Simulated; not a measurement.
# How long does r²SCAN take for GeSi2HF?

GeSi2HF (SMILES [F][GeH]=[Si]=[Si]) has 5 atoms, and is taken here as neutral and with spin multiplicity 1. A run at the r²SCAN-D4/def2-SVP level (87 basis functions) took 1.9 s, on 2 threads of an Intel Xeon Platinum 8375C (Ice Lake). Every run below took under ten seconds.

Neighbour distances: Ge–Si 2.50 Å, Ge–F 1.92 Å, Si–Si 2.20 Å, Ge–H 1.77 Å. Single points, run with an electronic-structure code. Each one ran with 2 threads of an Intel Xeon Platinum 8375C (Ice Lake).

| Method | Basis | Energy (hartree) | Wall time | Notes |
| --- | --- | --- | --- | --- |
| r²SCAN-D4 | def2-SVP (87 functions) | −2755.66432 | 1.9 s | no search from other starts |
| HF | STO-3G (42 functions) | −2721.29331 | 1.3 s |  |

No cost ratio is given, since the runs differ in settings.

The r²SCAN-D4/def2-SVP run was launched with `dft run input.yaml --threads 2 --pin off --max-ram 4350MiB --events-out events.jsonl --progress --plain --runs-dir runs`.

Each time is the wall time of a single run on a shared host, where other jobs can slow it. The program was a development build of December 2026, and later builds may differ in speed. Unless noted, its times include a search for a lower state from other starts. The results hold for the settings shown, and need not be converged.
